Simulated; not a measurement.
# The cost of calculations on C3H7BCa

C3H7BCa has 12 atoms, and is taken here as neutral and with spin multiplicity 1. A run at the r²SCAN-D4/def2-SVP level (115 basis functions) finished in 3.0 s, on 2 threads of an Arm Neoverse V1. Every run below took under ten seconds.

Neighbour distances include: Ca–C 2.71 to 3.10 Å, Ca–B 2.29 Å, C–C 1.35 Å, B–C 1.55 to 1.61 Å. Single points, computed with an electronic-structure code. Hardware for each run: 2 threads of an Arm Neoverse V1.

| Method | Basis | Energy (hartree) | Wall time | Notes |
| --- | --- | --- | --- | --- |
| r²SCAN-D4 | def2-SVP (115 functions) | −820.57425 | 3.0 s | no search from other starts |
| HF | STO-3G (40 functions) | −810.53765 | 0.20 s |  |

No ratio is drawn from the two times, since the runs differ in settings.

The r²SCAN-D4/def2-SVP run was launched with `dft run input.yaml --threads 2 --pin off --max-ram 4350MiB --events-out events.jsonl --progress --plain --runs-dir runs`.

Each time is the wall time of a single run on a host shared with other jobs, which makes it rough. The program was a development build of December 2026, and later builds may differ in speed. Unless noted, its times include a search for a lower state from other starts. The results hold for the settings shown, and need not be converged.
